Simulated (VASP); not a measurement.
Timings for Bi: PBE, r²SCAN and more

The system is a crystal of composition Bi. A relaxation of cell and atoms at the r²SCAN level (3 atoms, 3×3×6 k mesh) finished in 17 min in VASP, with 1 MPI rank on an Intel Xeon.

Starting cell: 3 atoms, space group P6/mmm, edges of 6.086, 6.086 and 3.731 Å, angles of 90°, 90° and 120°, 39.88 Å³ per atom. Relaxations of cell and atoms, computed with VASP 6.6.1. Settings: a 3×3×6 k mesh; no spin polarisation.

Method  Basis               Relaxed volume (Å³/atom)  Gap (eV)  Wall time  Hardware
PBE     PAW (Bi_d), 600 eV  31.83                     none      2.2 min    1 MPI rank, Intel Xeon 6975P-C (Granite Rapids)
PBEsol  PAW (Bi_d), 600 eV  30.10                     none      3.8 min    1 MPI rank, Intel Xeon Platinum 8488C (Sapphire Rapids)
r²SCAN  PAW (Bi_d), 550 eV  31.48                     none      17 min     1 MPI rank, Intel Xeon

No ratio to PBE is drawn for r²SCAN, since the runs differ in hardware and settings. The time of r²SCAN includes a first relaxation with PBE, which took 4.2 min.

Each step of the r²SCAN run was launched with:
    mpirun -np 1 vasp_std > vasp.out

Each time is the wall time of a single run on a host shared with other jobs, which makes it rough. The results hold for the settings shown, and need not be converged.
